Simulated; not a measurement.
# The cost of calculations on MnI2

MnI2 has 3 atoms, and is taken here as neutral and with spin multiplicity 6, which need not be its ground state. A run at the CCSD(T)/def2-SVP level (83 basis functions) took 23 s, on 2 threads of an Arm Neoverse N1, building on an earlier run. Every run below took under a minute.

Neighbour distances: Mn–I 2.54 Å. Single points, run with an electronic-structure code. Settings: unrestricted; no search from other starts; core potential; started from an earlier run. Hardware for each run: 2 threads of an Arm Neoverse N1.

| Method | Basis | Energy (hartree) | Correlation energy (hartree) | Wall time | Notes |
| --- | --- | --- | --- | --- | --- |
| BLYP-D4 | def2-TZVP (145 functions) | −1746.50009 | – | 7.5 s |  |
| revPBE-D4 | def2-TZVP (145 functions) | −1746.54442 | – | 7.0 s |  |
| B97M-V | def2-TZVP (145 functions) | −1746.26400 | – | 29 s |  |
| r²SCAN-D4 | def2-TZVP (145 functions) | −1746.78178 | – | 18 s |  |
| HF | def2-TZVP (145 functions) | −1743.33239 | – | 6.0 s |  |
| B3LYP-D4 | def2-TZVP (145 functions) | −1746.78339 | – | 13 s |  |
| HSE06-D4 | def2-TZVP (145 functions) | −1746.37289 | – | 13 s |  |
| ωB97M-V | def2-TZVP (145 functions) | −1746.45749 | – | 38 s |  |
| B2PLYP | def2-TZVP (145 functions) | −1746.02883 | – | 16 s | 13 frozen orbitals |
| MP2 | def2-TZVP (145 functions) | −1744.66929 | −1.33690 | 8.5 s | 13 frozen orbitals |
| RPA@PBE | def2-TZVP (145 functions) | −1745.01054 | −1.78263 | 17 s | 13 frozen orbitals |
| CCSD(T) | def2-SVP (83 functions) | −1743.65306 | −0.48969 | 23 s | 13 frozen orbitals |

No ratio to BLYP-D4/def2-TZVP is drawn for the higher levels, because of different settings or a start from an earlier run.

The CCSD(T)/def2-SVP run was launched with `dft run in.yaml --threads 2 --pin off --events-out ev --progress --plain --max-ram 4352MiB`.

Times are wall-clock times, each measured once on a host shared with other jobs, which makes it rough. The times of the program are those of a development build of December 2026. Results belong to these settings; their convergence is not shown here.
